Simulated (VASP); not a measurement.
# AmS: results and run times by method

The system is a crystal of composition AmS. A run at the HSE06 level (2 atoms, 4×4×4 k mesh) took 21 min in VASP, with 1 MPI rank on an Intel Xeon Platinum 8559C (Emerald Rapids).

Cell: 2 atoms, space group F-43m, edges of 4.535 Å, angles of 60°, 32.98 Å³ per atom. Single points, computed with VASP 6.6.1. Settings: a 10×10×10 k mesh.
- PBE (plane waves to 500 eV with PAW (Am, S); no spin polarisation): 1.7 min with 1 MPI rank on an Intel Xeon Platinum 8375C (Ice Lake); no gap, pressure −7.1 GPa
- PBEsol (plane waves to 520 eV with PAW (Am, S); spin-polarised; also populations and fields on a grid): 75 s with 1 MPI rank on an Intel Xeon 6975P-C (Granite Rapids); no gap, pressure −3.5 GPa, net moment 7.00 μB
- r²SCAN (plane waves to 800 eV with PAW (Am, S); spin-polarised; also populations): 8.6 min with 1 MPI rank on an Intel Xeon 6975P-C (Granite Rapids); gap 0.14 eV, pressure −0.4 GPa, net moment 7.00 μB

No ratio to PBE is drawn for r²SCAN, since the runs differ in hardware and settings. The time of r²SCAN includes a first step with PBE, which took 3.0 min. A busy host probably lengthened the run of PBEsol.

Another cell: 2 atoms, space group F-43m, edges of 4.592 Å, angles of 60°, 34.23 Å³ per atom. Single point with populations, run with VASP 6.6.1. Settings: plane waves to 400 eV with PAW (Am, S); a 4×4×4 k mesh; spin-polarised. HSE06 took 21 min with 1 MPI rank on an Intel Xeon Platinum 8559C (Emerald Rapids). Result: gap 0.92 eV, pressure −0.8 GPa, net moment 7.00 μB.

The time of HSE06 includes a first step with PBE, which took 20 s.

Each step of the HSE06 run was launched with `mpirun -np 1 vasp_std > vasp.out`.

Each time is the wall time of a single run on a host shared with other jobs, which makes it rough. Gaps are read on the k mesh, which can miss the band edges. Some runs may not have reached the lowest state. The results hold for the settings shown, and need not be converged.
